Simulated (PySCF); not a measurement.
# What LC-ωPBE and PBE0 cost for C5H9BO2

C5H9BO2 (SMILES C=CC1COBOC1) has 17 atoms, and is taken here as neutral and with spin multiplicity 1. An NMR calculation at the PBE0/pcSseg-1 level (181 basis functions) finished in 23 s in PySCF, on 1 thread of an Arm Neoverse V2. Every run below took under a minute.

Neighbour distances include: C–O 1.41 Å, B–O 1.35 Å, C–C 1.32 to 1.54 Å, C–H 1.08 to 1.10 Å. NMR calculations, run with PySCF 2.14.0 (with in-house routines). Settings: pcSseg-1 (181 functions); density fitting. Each one ran with 1 thread of an Arm Neoverse V2.
- LC-ωPBE: 41 s; mean C shielding 99.1 ppm, mean H shielding 27.38 ppm, HOMO–LUMO gap 12.71 eV
- PBE0 (also field gradients): 23 s; mean C shielding 95.5 ppm, mean H shielding 27.32 ppm, HOMO–LUMO gap 7.62 eV

No cost ratio is given, since the runs differ in settings.

Times are wall-clock times, each measured once on a host shared with other jobs, which makes it rough. The results hold for the settings shown, and need not be converged.
